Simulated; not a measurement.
How long does CCSD(T) take for CuGaP2H5?

CuGaP2H5 has 9 atoms, and is taken here with a charge of +1 and with spin multiplicity 1. A run at the CCSD(T)/def2-SVP level (124 basis functions) finished in 29 s, on 2 threads of an Arm Neoverse V1.

Neighbour distances include: Ga–P 2.63 Å, Cu–P 2.15 Å, P–P 2.25 Å, Cu–H 1.63 Å. Single points, computed with an electronic-structure code. Each run used 2 threads of an Arm Neoverse V1.

Method   Basis                       Energy (hartree)  Correlation energy (hartree)  Wall time  Notes
MP2      def2-TZVPP (266 functions)  −4247.79635       −1.41323                      13 s       24 frozen orbitals
CCSD(T)  def2-SVP (124 functions)    −4246.54747       −0.88278                      29 s       24 frozen orbitals

No cost ratio is given, since the runs differ in settings.

Another geometry was used too. Neighbour distances include: Ga–P 2.75 Å, Cu–P 2.32 Å, P–P 2.20 Å, Cu–H 1.69 to 1.70 Å. Single point, computed with an electronic-structure code. Settings: def2-SVP (124 functions); no search from other starts. r²SCAN-D4 took 3.9 s on 2 threads of an Arm Neoverse V1. Result: energy −4250.08327 hartree.

The CCSD(T)/def2-SVP run was launched with:
    dft run input.yaml --threads 2 --pin off --max-ram 4350MiB --events-out events.jsonl --progress --plain --runs-dir runs

Times are wall-clock times, each measured once on a host shared with other jobs, which makes it rough. The times of the program are those of a development build of December 2026. Unless noted, its times include a search for a lower state from other starts. The results hold for the settings shown, and need not be converged.
